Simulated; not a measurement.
NiSi3: results and run times by method

NiSi3 has 4 atoms, and is taken here as neutral and with spin multiplicity 3, which need not be its ground state. A run at the RPA@PBE/def2-TZVP level (156 basis functions) took 3.1 s, on 4 threads of an Intel Xeon Platinum 8488C (Sapphire Rapids), building on an earlier run.

Neighbour distances: Ni–Si 2.13 to 2.71 Å, Si–Si 2.29 Å. Single points, computed with an electronic-structure code. Settings: unrestricted; no search from other starts. Each run used 4 threads of an Intel Xeon Platinum 8488C (Sapphire Rapids).

Method     Basis                      Energy (hartree)  Correlation energy (hartree)  Wall time  Notes
BLYP-D4    def2-TZVP (156 functions)  −2376.90661       –                             2.0 s      started from an earlier run
PBE-D4     def2-TZVP (156 functions)  −2376.13577       –                             1.8 s      started from an earlier run
B97M-V     def2-TZVP (156 functions)  −2376.22582       –                             8.0 s      started from an earlier run
r²SCAN-D4  def2-TZVP (156 functions)  −2376.68534       –                             4.4 s      started from an earlier run
HF         6-31G (66 functions)       −2373.12871       –                             1.4 s
B3LYP-D4   6-31G (66 functions)       −2376.45699       –                             1.8 s
PBE0-D4    def2-TZVP (156 functions)  −2376.15640       –                             7.5 s      started from an earlier run
ωB97M-V    def2-TZVP (156 functions)  −2376.59651       –                             24 s       started from an earlier run
B2PLYP     def2-TZVP (156 functions)  −2376.18338       –                             7.0 s      20 frozen orbitals; started from an earlier run
RPA@PBE    def2-TZVP (156 functions)  −2374.79701       −1.50747                      3.1 s      20 frozen orbitals; started from an earlier run

On like hardware and at like settings, B3LYP-D4/6-31G took about 1.3 times as long as HF/6-31G. No ratio to HF/6-31G is drawn for the other higher levels, since the runs differ in settings. ⟨S²⟩ of the unrestricted determinant reaches 3.96, against 2.00 for a pure spin state.

The RPA@PBE/def2-TZVP run was launched with:
    dft run in.yaml --threads 4 --pin off --events-out ev --progress --plain --max-ram 3916MiB

Each time is the wall time of a single run on a host shared with other jobs, which makes it rough. The program was a development build of December 2026, and later builds may differ in speed. The results hold for the settings shown, and need not be converged.
